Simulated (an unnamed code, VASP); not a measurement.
# What PBE and r²SCAN cost for NaHF2

The system is a crystal of composition NaHF2. A relaxation of cell and atoms at the r²SCAN+rVV10 level (8 atoms, 12×12×4 k mesh) needed 37 min in VASP, with 1 MPI rank on an Intel Xeon.

Starting cell: 8 atoms, space group P6_3/mmc, edges of 2.827, 2.827 and 9.692 Å, angles of 90°, 90° and 120°, 8.38 Å³ per atom. Relaxation of cell and atoms, computed with VASP 6.6.1. Settings: plane waves to 660 eV with PAW (F, H, Na_pv); a 12×12×4 k mesh; no spin polarisation. r²SCAN+rVV10 took 37 min with 1 MPI rank on an Intel Xeon. Result: relaxed volume 8.15 Å³/atom, gap 4.12 eV.

The time of r²SCAN+rVV10 includes a first relaxation with PBE, which took 5.4 min.

Another cell: 8 atoms, space group P6_3/mmc, edges of 3.529, 3.529 and 9.260 Å, angles of 90°, 90° and 120°, 12.48 Å³ per atom. Single point with forces and stress, computed with the unnamed code. Settings: plane waves to 420 eV with PAW; a 6×6×2 k mesh; no spin polarisation; PBE. Result: gap 6.81 eV, pressure 0.0 GPa.

Each step of the r²SCAN+rVV10 run was launched with `mpirun -np 1 vasp_std > vasp.out`.

Times are wall-clock times, each measured once on a shared host, where other jobs can slow it. The unnamed code was a development build of December 2026. Gaps are read on the k mesh, which can miss the band edges. Results belong to these settings; their convergence is not shown here.
